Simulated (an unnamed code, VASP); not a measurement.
# The cost of calculations on Ca2TaO3

The system is a crystal of composition Ca2TaO3. A run at the r²SCAN level (6 atoms, 7×7×8 k mesh) needed 28 min in VASP, with 1 MPI rank on an AMD EPYC (Zen 5).

Starting cell: 6 atoms, space group P6/mmm, edges of 3.665, 3.665 and 10.221 Å, angles of 90°, 90° and 120°, 19.82 Å³ per atom. Relaxation of cell and atoms, run with the unnamed code. Further output: populations and fields on a grid. Settings: plane waves to 420 eV with PAW; a 12×12×4 k mesh; spin-polarised; PBE. Result: relaxed volume 19.68 Å³/atom, no gap, net moment 1.43 μB.

Another cell: 6 atoms, space group P6/mmm, edges of 5.958, 5.958 and 4.006 Å, angles of 90°, 90° and 60°, 20.53 Å³ per atom. Single point with forces and stress, run with VASP 6.6.1. Settings: plane waves to 660 eV with PAW (Ca_sv, O, Ta_pv); a 7×7×8 k mesh; no spin polarisation. r²SCAN took 28 min with 1 MPI rank on an AMD EPYC (Zen 5). Result: no gap, pressure −23.7 GPa.

The time of r²SCAN includes a first step with PBE, which took 7.8 min.

Each step of the r²SCAN run was launched with `mpirun -np 1 vasp_std > vasp.out`.

Each time is the wall time of a single run on a shared host, where other jobs can slow it. The unnamed code was a development build of December 2026. The results hold for the settings shown, and need not be converged.
